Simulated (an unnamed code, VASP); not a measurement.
# The cost of calculations on ScBi

The system is a slab of composition ScBi. A run at the HSE06 level (2 atoms, 6×6×1 k mesh) needed 1.7 min in the unnamed code, on 4 threads of an Arm Neoverse V1.

Cell: 2 atoms, edges of 4.867, 4.867 and 24.600 Å, angles of 90°, 90° and 120°. Single points with forces and stress, computed with the unnamed code. Settings: a 6×6×1 k mesh; no spin polarisation.

| Method | Basis | Gap (eV) | Wall time | Hardware | Notes |
| --- | --- | --- | --- | --- | --- |
| PBE | PAW, 420 eV | 1.50 | 2.2 s | 4 threads, Arm Neoverse V1 |  |
| r²SCAN | PAW, 500 eV | 1.82 | 9.9 s | 2 threads, AMD EPYC 7R13 (Zen 3) | also bands on a path |
| HF | PAW, 420 eV | 6.64 | 80 s | 1 × NVIDIA H100 + 2 threads, AMD EPYC 7R13 (Zen 3) | also bands on a path |
| HSE06 | PAW, 420 eV | 2.16 | 1.7 min | 4 threads, Arm Neoverse V1 |  |
| PBE0 | PAW, 420 eV | 2.86 | 64 s | 1 × NVIDIA H100 + 2 threads, AMD EPYC 7R13 (Zen 3) | also bands on a path |

With matching settings and hardware, HSE06 took about 47 times as long as PBE. No ratio to PBE is drawn for r²SCAN or PBE0, since the runs differ in hardware and settings. From PBE to HSE06 the gap goes from 1.50 to 2.16 eV.

The cell is the same as above. Single points with forces and stress, computed with VASP 6.6.1. Settings: a 6×6×1 k mesh; no spin polarisation. Hardware for each run: 1 MPI rank on an AMD EPYC (Zen 5).

| Method | Basis | Gap (eV) |
| --- | --- | --- |
| PBE | PAW (Bi_d, Sc_sv), 400 eV | 1.49 |
| r²SCAN | PAW (Bi_d, Sc_sv), 440 eV | 1.83 |
| PBE0 | PAW (Bi_d, Sc_sv), 400 eV | 2.87 |

From PBE to PBE0 the gap goes from 1.49 to 2.87 eV.

The starting cell is the same as above. Relaxation of the atoms and part of the cell, computed with the unnamed code. Settings: plane waves to 420 eV with PAW; a 6×6×1 k mesh; no spin polarisation. HSE06 took 96 s on one NVIDIA H100 GPU and 2 threads of an AMD EPYC 7R13 (Zen 3). Result: gap 2.17 eV.

Another structure of this composition, at the start: 2 atoms, edges of 4.896, 4.896 and 24.600 Å, angles of 90°, 90° and 120°. Relaxations of the atoms and part of the cell, run with the unnamed code. Settings: a 6×6×1 k mesh; no spin polarisation. Each run used one NVIDIA H100 GPU and 2 threads of an AMD EPYC 7R13 (Zen 3).

| Method | Basis | Gap (eV) | Wall time |
| --- | --- | --- | --- |
| LDA | PAW, 420 eV | 1.39 | 25 s |
| r²SCAN | PAW, 500 eV | 1.82 | 10 s |

No ratio is drawn from the two times, since the runs differ in settings.

The HSE06 (single point) run was launched with `dft run input.yaml --threads 4 --pin off --max-ram 4608MiB --backend cpu --events-out ev --progress --plain --runs-dir out`.

Each time is the wall time of a single run on a host shared with other jobs, which makes it rough. Other jobs may have used the GPU too. The unnamed code was a development build of December 2026, and later builds may differ in speed. Gaps lie between the cell's highest filled and lowest empty level on the k mesh. Results belong to these settings; their convergence is not shown here.
